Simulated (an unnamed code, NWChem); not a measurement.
# AgCl at 3 levels of theory: results, times and hardware

AgCl has 2 atoms, and is taken here with a charge of −1 and with spin multiplicity 2. A run at the MP2/def2-TZVP level (77 basis functions) finished in 1.9 s in the unnamed code, on 1 thread of an Arm Neoverse V2.

Neighbour distances: Ag–Cl 2.29 Å. Single points, run with the unnamed code. Settings: def2-TZVP (77 functions); unrestricted; core potential. Each one ran with 1 thread of an Arm Neoverse V2.

| Method | Energy (hartree) | Correlation energy (hartree) | Wall time | Notes |
| --- | --- | --- | --- | --- |
| B3LYP | −607.35606 | – | 9.6 s |  |
| MP2 | −606.46946 | −0.77114 | 1.9 s | no frozen orbitals |

No ratio is drawn from the two times, since the runs differ in settings.

The geometry is the same as above. Single point, run with NWChem 7.3.0. Settings: 6-31G*/def2-SVP (55 functions); unrestricted; core potential; Cartesian functions. SOGGA11 result: energy −607.21586 hartree.

The highest filled level lies above zero in at least one run, where the extra charge is then held only by the finite basis.

The MP2/def2-TZVP run was launched with `dft run run.yaml --threads 1 --pin off --max-ram 3480MiB --events-out events.jsonl --progress --plain --runs-dir runs`.

Each time is the wall time of a single run on a host shared with other jobs, which makes it rough. The times of the unnamed code are those of a development build of December 2026. Unless noted, its times include a search for a lower state from other starts. The results hold for the settings shown, and need not be converged.
